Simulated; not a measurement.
# The cost of calculations on In30Sb2As32

The system is a supercell of composition In30Sb2As32. A run at the HSE06 level (64 atoms, 1×1×1 shifted k mesh) took 95 s, on one NVIDIA H100 GPU and 4 threads of an AMD EPYC 7R13 (Zen 3). Every run below took under five minutes.

Cell: 64 atoms, edges of 12.175 Å, angles of 90°, 28.20 Å³ per atom. Single point with forces, populations, fields on a grid and analysis of states, run with an electronic-structure code. Settings: plane waves to 420 eV with PAW; a 1×1×1 shifted k mesh; no spin polarisation; symmetry off. HSE06 took 95 s on one NVIDIA H100 GPU and 4 threads of an AMD EPYC 7R13 (Zen 3). Result: largest force 0.076 eV/Å.

At one k point in this cell, the results of HSE06 may be off.

Starting cell: 64 atoms, edges of 12.175 Å, angles of 90°, 28.20 Å³ per atom. Its atoms' positions may differ from those above. Relaxation of the atoms, computed with an electronic-structure code. Further output: populations. Settings: plane waves to 420 eV with PAW; a 1×1×1 shifted k mesh; no spin polarisation; symmetry off. PBEsol took 9.6 s on one NVIDIA H100 GPU and 4 threads of an AMD EPYC 7R13 (Zen 3). Result: gap 0.43 eV.

The HSE06 run was launched with `dft run in.yaml --threads 4 --pin off --max-ram 42750MiB --runs-dir r --events-out ev --progress --plain --backend cuda --devices 0, --max-vram 37GiB`.

Each time is the wall time of a single run on a shared host, where other jobs can slow it. Other jobs may have used the GPU too. The times of the program are those of a development build of December 2026. Gaps lie between the cell's highest filled and lowest empty level on the k mesh. Results belong to these settings; their convergence is not shown here.
